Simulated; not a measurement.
# What r²SCAN and PBE0 cost for CH6NSb

CH6NSb (SMILES [CH3][SbH][NH2]) has 9 atoms, and is taken here as neutral and with spin multiplicity 3, which need not be its ground state. A run at the PBE0/def2-TZVPD level (184 basis functions) needed 17 s, on 1 thread of an Intel Xeon Platinum 8375C (Ice Lake). Every run below took under a minute.

Neighbour distances include: Sb–N 2.09 Å, C–Sb 2.19 Å, Sb–H 1.76 Å, N–H 1.03 Å. Single point, run with an electronic-structure code. Settings: def2-TZVPD (184 functions); unrestricted; core potential. PBE0 took 17 s on 1 thread of an Intel Xeon Platinum 8375C (Ice Lake). Result: energy −336.48436 hartree.

Another geometry was used too. Neighbour distances include: Sb–N 2.03 Å, C–Sb 2.16 Å, Sb–H 1.74 Å, N–H 1.01 Å. Single point, run with an electronic-structure code. Settings: def2-SVP (84 functions); unrestricted; no search from other starts; core potential. r²SCAN-D4 took 3.9 s on 1 thread of an Intel Xeon Platinum 8375C (Ice Lake). Result: energy −336.48623 hartree.

The PBE0/def2-TZVPD run was launched with `dft run input.yaml --threads 1 --pin off --max-ram 2610MiB --events-out events.jsonl --progress --plain --runs-dir runs`.

Each time is the wall time of a single run on a host shared with other jobs, which makes it rough. The program was a development build of December 2026, and later builds may differ in speed. Unless noted, its times include a search for a lower state from other starts. The results hold for the settings shown, and need not be converged.
